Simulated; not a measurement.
# C6H9NO: results and run times by method

C6H9NO (SMILES C=CCCC=NC=O) has 17 atoms, and is taken here as neutral and with spin multiplicity 1. A run at the CCSD(T)/def2-SVP level (157 basis functions) finished in 4.0 min, on 2 threads of an Intel Xeon at 2.5 GHz (Skylake/Cascade Lake). Every run below took under five minutes.

Neighbour distances: C–O 1.21 Å, C–N 1.27 to 1.40 Å, C–C 1.34 to 1.54 Å, C–H 1.09 to 1.12 Å. Single points, run with an electronic-structure code. Each one ran with 2 threads of an Intel Xeon at 2.5 GHz (Skylake/Cascade Lake).

| Method | Basis | Energy (hartree) | Correlation energy (hartree) | Wall time | Notes |
| --- | --- | --- | --- | --- | --- |
| MP2 | def2-TZVPP (374 functions) | −363.25975 | −1.40193 | 81 s | 8 frozen orbitals |
| CCSD(T) | def2-SVP (157 functions) | −362.70246 | −1.25617 | 4.0 min | 8 frozen orbitals |

No cost ratio is given, since the runs differ in settings.

Another geometry was used too. Neighbour distances: C–O 1.20 Å, C–N 1.25 to 1.34 Å, C–C 1.32 to 1.54 Å, C–H 1.08 to 1.11 Å. Single point, run with an electronic-structure code. Settings: def2-SVP (157 functions); no search from other starts. r²SCAN-D4 took 9.6 s on 2 threads of an Intel Xeon at 2.5 GHz (Skylake/Cascade Lake). Result: energy −363.49623 hartree, HOMO–LUMO gap 4.14 eV.

The CCSD(T)/def2-SVP run was launched with `dft run input.yaml --threads 2 --pin off --max-ram 5220MiB --events-out events.jsonl --progress --plain --runs-dir runs`.

Times are wall-clock times, each measured once on a shared host, where other jobs can slow it. The program was a development build of December 2026, and later builds may differ in speed. Unless noted, its times include a search for a lower state from other starts. Results belong to these settings; their convergence is not shown here.
